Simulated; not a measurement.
# What PBE and CCSD(T) cost for C2H2NSi

C2H2NSi has 6 atoms, and is taken here as neutral and with spin multiplicity 2. A run at the CCSD(T)/def2-TZVPP level (163 basis functions) took 1.9 min, on 2 threads of an Arm Neoverse V1. Every run below took under five minutes.

Neighbour distances include: Si–C 1.83 Å, C–N 1.28 to 1.45 Å, C–C 1.38 Å, Si–H 1.52 Å. Single points, run with an electronic-structure code. Settings: def2-TZVPP (163 functions); unrestricted. Each run used 2 threads of an Arm Neoverse V1.
- PBE-D4: 3.9 s; energy −421.23705 hartree
- r²SCAN-D4: 10 s; energy −421.43555 hartree
- B3LYP-D4: 5.5 s; energy −421.56487 hartree
- PBE0-D4: 5.5 s; energy −421.26119 hartree
- ωB97M-V: 16 s; energy −421.47229 hartree
- CCSD(T) (8 frozen orbitals): 1.9 min; energy −420.80557 hartree, correlation energy −0.63130 hartree

No ratio to PBE-D4 is drawn for the higher levels, because of different settings or searches for a lower state. ⟨S²⟩ of the unrestricted determinant reaches 1.06, against 0.75 for a pure spin state. The T1 diagnostic reaches 0.047, so coupled cluster is less dependable here than usual.

The CCSD(T) run was launched with `dft run in.yaml --threads 2 --pin off --events-out ev --progress --plain --max-ram 4352MiB`.

Times are wall-clock times, each measured once on a host shared with other jobs, which makes it rough. The times of the program are those of a development build of December 2026. Unless noted, its times include a search for a lower state from other starts. Results belong to these settings; their convergence is not shown here.
